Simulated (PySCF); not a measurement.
# How long does PBE0 take for C5H11BFO2?

C5H11BFO2 (SMILES C=CC[B-](F)(OC)OC) has 20 atoms, and is taken here with a charge of −1 and with spin multiplicity 1. An NMR calculation at the PBE0/pcSseg-1 level (208 basis functions) needed 32 s in PySCF, on 1 thread of an Arm Neoverse V1. Every run below took under a minute.

Neighbour distances include: B–F 1.45 Å, C–O 1.38 Å, B–O 1.45 to 1.47 Å, C–C 1.34 to 1.48 Å. NMR calculation, run with PySCF 2.14.0 (with in-house routines). Settings: pcSseg-1 (208 functions); density fitting. PBE0 took 32 s on 1 thread of an Arm Neoverse V1. Result: mean C shielding 104.7 ppm, mean H shielding 27.99 ppm, HOMO–LUMO gap 6.80 eV.

The geometry is the same as above. Single point, computed with PySCF 2.14.0 (with in-house routines). Settings: ma-def2-SVP (217 functions); density fitting; continuum solvent, dichloromethane. ωB97X-D3(BJ) took 18 s on 1 thread of an Arm Neoverse V1. Result: energy −472.35788 hartree, HOMO–LUMO gap 9.98 eV.

Each time is the wall time of a single run on a shared host, where other jobs can slow it. Results belong to these settings; their convergence is not shown here.
